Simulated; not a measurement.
# Timings for CH3CuF3PS: PBEsol and BHLYP

CH3CuF3PS has 10 atoms, and is taken here with a charge of +1 and with spin multiplicity 2. A run at the BHLYP-D3(BJ)/6-31G* level (132 basis functions) finished in 17 s, on 4 threads of an Intel Xeon Platinum 8375C (Ice Lake). Every run below took under a minute.

Neighbour distances include: Cu–S 2.13 Å, Cu–P 2.14 Å, P–F 1.55 Å, C–S 1.82 Å. Single points, computed with an electronic-structure code. Settings: unrestricted. Hardware for each run: 4 threads of an Intel Xeon Platinum 8375C (Ice Lake).

| Method | Basis | Energy (hartree) | Wall time | Notes |
| --- | --- | --- | --- | --- |
| PBEsol | cc-pVTZ (298 functions) | −2715.11871 | 15 s |  |
| BHLYP-D3(BJ) | 6-31G* (132 functions) | −2718.81786 | 17 s | also forces |

No ratio is drawn from the two times, since the runs differ in settings.

The BHLYP-D3(BJ)/6-31G* run was launched with `dft run in.yaml --threads 4 --pin off --events-out ev --progress --plain --max-ram 11315MiB`.

Times are wall-clock times, each measured once on a shared host, where other jobs can slow it. The program was a development build of December 2026, and later builds may differ in speed. Unless noted, its times include a search for a lower state from other starts. The results hold for the settings shown, and need not be converged.
